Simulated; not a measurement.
# What PBEsol and r²SCAN cost for KAsSe3

The system is a crystal of composition KAsSe3. A relaxation of cell and atoms at the r²SCAN+rVV10 level (10 atoms, 4×4×4 k mesh) needed 5.8 min, on 4 threads of an Arm Neoverse V2.

Starting cell: 10 atoms, space group R3c, edges of 7.457 Å, angles of 56.5°, 26.91 Å³ per atom. Relaxation of cell and atoms, computed with an electronic-structure code. Further output: fields on a grid. Settings: plane waves to 500 eV with PAW; a 4×4×4 k mesh; no spin polarisation. r²SCAN+rVV10 took 5.8 min on 4 threads of an Arm Neoverse V2. Result: relaxed volume 32.83 Å³/atom, gap 1.12 eV.

Starting cell: 10 atoms, space group R3c, edges of 7.584 Å, angles of 58.7°, 29.94 Å³ per atom. Relaxation of cell and atoms, run with an electronic-structure code. Further output: fields on a grid. Settings: plane waves to 420 eV with PAW; a 4×4×4 k mesh; no spin polarisation. PBEsol took 83 s on 4 threads of an Arm Neoverse V2. Result: relaxed volume 26.91 Å³/atom, no gap.

The r²SCAN+rVV10 run was launched with `dft run input.yaml --threads 4 --pin off --max-ram 4608MiB --backend cpu --events-out ev --progress --plain --runs-dir out`.

Each time is the wall time of a single run on a shared host, where other jobs can slow it. The program was a development build of December 2026, and later builds may differ in speed. Gaps are read on the k mesh, which can miss the band edges. Results belong to these settings; their convergence is not shown here.
